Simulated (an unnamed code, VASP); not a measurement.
The cost of calculations on KRhO2

The system is a crystal of composition KRhO2. A run at the HSE06 level (4 atoms, 4×4×4 k mesh) finished in 45 min in VASP, with 1 MPI rank on an AMD EPYC 7R13 (Zen 3).

Starting cell: 4 atoms, space group R-3m, edges of 6.414 Å, angles of 31.3°, 15.83 Å³ per atom. Relaxation of cell and atoms, run with the unnamed code. Settings: plane waves to 420 eV with PAW; a 6×6×6 k mesh; no spin polarisation; PBE. Result: relaxed volume 12.96 Å³/atom, gap 1.32 eV.

Another cell: 4 atoms, space group R-3m, edges of 3.398, 3.398 and 5.914 Å, angles of 106.7°, 106.7° and 60°, 13.95 Å³ per atom. Single point with forces, stress and fields on a grid, run with VASP 6.6.1. Settings: plane waves to 520 eV with PAW (K_sv, O, Rh_pv); a 4×4×4 k mesh; no spin polarisation. HSE06 took 45 min with 1 MPI rank on an AMD EPYC 7R13 (Zen 3). Result: gap 2.44 eV, pressure −14.5 GPa, largest force 5.470 eV/Å.

The forces show that the atoms are well away from equilibrium. The time of HSE06 includes a first step with PBE, which took 19 s. A busy host probably lengthened the run of HSE06.

Each step of the HSE06 run was launched with:
    mpirun -np 1 vasp_std > vasp.out

Each time is the wall time of a single run on a host shared with other jobs, which makes it rough. The unnamed code was a development build of December 2026. Gaps are read on the k mesh, which can miss the band edges. Results belong to these settings; their convergence is not shown here.
